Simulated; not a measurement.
# Timings for ZnSnAs2: PBE, HSE06 and more

The system is a crystal of composition ZnSnAs2. A run at the HSE06 level (8 atoms, 4×4×4 k mesh) needed 2.8 min, on one NVIDIA H100 GPU and 2 threads of an AMD EPYC 7R13 (Zen 3).

Cell: 8 atoms, space group I-42d, edges of 7.199 Å, angles of 131.9°, 131.9° and 70.3°, 25.29 Å³ per atom. Single points with forces, stress and bands on a path, run with an electronic-structure code. Settings: no spin polarisation.

| Method | Basis | k mesh | Gap (eV) | Pressure (GPa) | Largest force (eV/Å) | Wall time | Hardware |
| --- | --- | --- | --- | --- | --- | --- | --- |
| PBE | PAW, 420 eV | 6×6×6 | none | 2.3 | 0.100 | 34 s | 2 threads, AMD EPYC 7R13 (Zen 3) |
| r²SCAN | PAW, 500 eV | 6×6×6 | 0.33 | 0.0 | 0.000 | 34 s | 2 threads, AMD EPYC 7R13 (Zen 3) |
| HSE06 | PAW, 420 eV | 4×4×4 | 0.70 | 0.4 | 0.186 | 2.8 min | 1 × NVIDIA H100 + 2 threads, AMD EPYC 7R13 (Zen 3) |

No ratio to PBE is drawn for r²SCAN or HSE06, since the runs differ in hardware or settings.

Starting cell: 8 atoms, space group I-42d, edges of 7.292 Å, angles of 132°, 132° and 70.3°, 26.27 Å³ per atom. Relaxation of cell and atoms, run with an electronic-structure code. Settings: plane waves to 500 eV with PAW; a 6×6×6 k mesh; no spin polarisation. r²SCAN took 1.9 min on 2 threads of an AMD EPYC 7R13 (Zen 3). Result: relaxed volume 25.29 Å³/atom, gap 0.33 eV.

The r²SCAN (relaxation) run was launched with `dft run input.yaml --threads 2 --pin off --max-ram 20275MiB --backend cpu --events-out ev --progress --plain --runs-dir out`.

Times are wall-clock times, each measured once on a host shared with other jobs, which makes it rough. Other jobs may have used the GPU too. The program was a development build of December 2026, and later builds may differ in speed. Gaps are read on the k mesh, which can miss the band edges. The results hold for the settings shown, and need not be converged.
